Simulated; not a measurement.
# How long does r²SCAN take for ZrIr2?

The system is a crystal of composition ZrIr2. A run at the r²SCAN level (6 atoms, 12×12×6 k mesh) took 51 s, on 1 thread of an Intel Xeon Platinum 8259CL (Cascade Lake). Every run below took under five minutes.

Cell: 6 atoms, space group P6_3/mmc, edges of 4.559, 4.559 and 5.567 Å, angles of 90°, 90° and 120°, 16.70 Å³ per atom. Single points with forces and stress, computed with an electronic-structure code. Settings: a 12×12×6 k mesh; no spin polarisation. Each one ran with 1 thread of an Intel Xeon Platinum 8259CL (Cascade Lake).
- PBE (plane waves to 420 eV with PAW; also bands on a path, DOS, Bader charges and populations): 2.8 min; no gap, pressure 0.0 GPa
- r²SCAN (plane waves to 500 eV with PAW): 51 s; no gap, pressure −3.7 GPa

No ratio is drawn from the two times, since the runs differ in settings.

The r²SCAN run was launched with `dft run input.yaml --threads 1 --pin off --max-ram 2560MiB --backend cpu --events-out ev --progress --plain --runs-dir out`.

Times are wall-clock times, each measured once on a shared host, where other jobs can slow it. The times of the program are those of a development build of December 2026. Results belong to these settings; their convergence is not shown here.
